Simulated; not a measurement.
What PBE and PBE0 cost for Sr4Te5

Sr4Te5 has 9 atoms, and is taken here as neutral and with spin multiplicity 3, which need not be its ground state. A run at the PBE0-D4/def2-SVP level (222 basis functions) needed 56 s, on 4 threads of an Arm Neoverse V1. Every run below took under five minutes.

Neighbour distances: Te–Te 3.42 Å, Sr–Te 3.08 to 3.32 Å, Sr–Sr 3.72 to 4.21 Å. Single points, computed with an electronic-structure code. Settings: def2-SVP (222 functions); unrestricted; no search from other starts; core potential. Each run used 4 threads of an Arm Neoverse V1.

Method      Energy (hartree)  Wall time  Notes
PBE-D4      −1463.45031       73 s       started from an earlier run
PBE0-D4     −1463.52922       56 s
r²SCAN0-D4  −1463.86679       83 s       started from an earlier run

No ratio to PBE-D4 is drawn for PBE0-D4 or r²SCAN0-D4, because of different settings or a start from an earlier run.

The PBE0-D4 run was launched with:
    dft run in.yaml --threads 4 --pin off --events-out ev --progress --plain --max-ram 6963MiB

Times are wall-clock times, each measured once on a shared host, where other jobs can slow it. The times of the program are those of a development build of December 2026. Results belong to these settings; their convergence is not shown here.
